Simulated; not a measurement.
# Timings for MoGa3: PBE and r²SCAN

The system is a crystal of composition MoGa3. A run at the r²SCAN level (4 atoms, 14×14×14 k mesh) needed 8.0 min, on 1 thread of an Intel Xeon at 2.5 GHz (Skylake/Cascade Lake). Every run below took under ten minutes.

Cell: 4 atoms, space group I4/mmm, edges of 5.034 Å, angles of 135.4°, 135.4° and 64.8°, 15.47 Å³ per atom. Single points with forces, stress and populations, run with an electronic-structure code. Settings: a 14×14×14 k mesh; spin-polarised. Each run used 1 thread of an Intel Xeon at 2.5 GHz (Skylake/Cascade Lake).

| Method | Basis | Gap (eV) | Pressure (GPa) | Net moment (μB) | Wall time | Notes |
| --- | --- | --- | --- | --- | --- | --- |
| PBE | PAW, 420 eV | none | 0.0 | 0.71 | 6.0 min | also bands on a path, DOS and Bader charges |
| r²SCAN | PAW, 500 eV | none | −3.7 | 0.88 | 8.0 min |  |

No ratio is drawn from the two times, since the runs differ in settings.

The r²SCAN run was launched with `dft run input.yaml --threads 1 --pin off --max-ram 2560MiB --backend cpu --events-out ev --progress --plain --runs-dir out`.

Times are wall-clock times, each measured once on a shared host, where other jobs can slow it. The times of the program are those of a development build of December 2026. With spin, its times can include a search for a lower state. Some runs may not have reached the lowest state. The results hold for the settings shown, and need not be converged.
